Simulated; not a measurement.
# The cost of calculations on C6H5FO

C6H5FO (SMILES O=C1C=CCC=C1F) has 13 atoms, and is taken here as neutral and with spin multiplicity 1. A run at the CCSD(T)/def2-SVP level (137 basis functions) finished in 26 s, on 4 threads of an Arm Neoverse V2.

Neighbour distances: C–F 1.33 Å, C–O 1.22 Å, C–C 1.35 to 1.49 Å, C–H 1.09 to 1.11 Å. Single points, run with an electronic-structure code. Hardware for each run: 4 threads of an Arm Neoverse V2.

| Method | Basis | Energy (hartree) | Correlation energy (hartree) | Wall time | Notes |
| --- | --- | --- | --- | --- | --- |
| MP2 | def2-TZVPP (318 functions) | −405.95473 | −1.41033 | 7.8 s | 8 frozen orbitals |
| CCSD(T) | def2-SVP (137 functions) | −405.29582 | −1.22330 | 26 s | 8 frozen orbitals |

No cost ratio is given, since the runs differ in settings.

Another geometry was used too. Neighbour distances: C–F 1.35 Å, C–O 1.21 Å, C–C 1.33 to 1.48 Å, C–H 1.08 to 1.10 Å. Single point, computed with an electronic-structure code. Settings: def2-SVP (137 functions); no search from other starts. r²SCAN-D4 took 1.6 s on 4 threads of an Arm Neoverse V2. Result: energy −406.16055 hartree.

The CCSD(T)/def2-SVP run was launched with `dft run input.yaml --threads 4 --pin off --max-ram 7830MiB --events-out events.jsonl --progress --plain --runs-dir runs`.

Times are wall-clock times, each measured once on a shared host, where other jobs can slow it. The times of the program are those of a development build of December 2026. Unless noted, its times include a search for a lower state from other starts. Results belong to these settings; their convergence is not shown here.
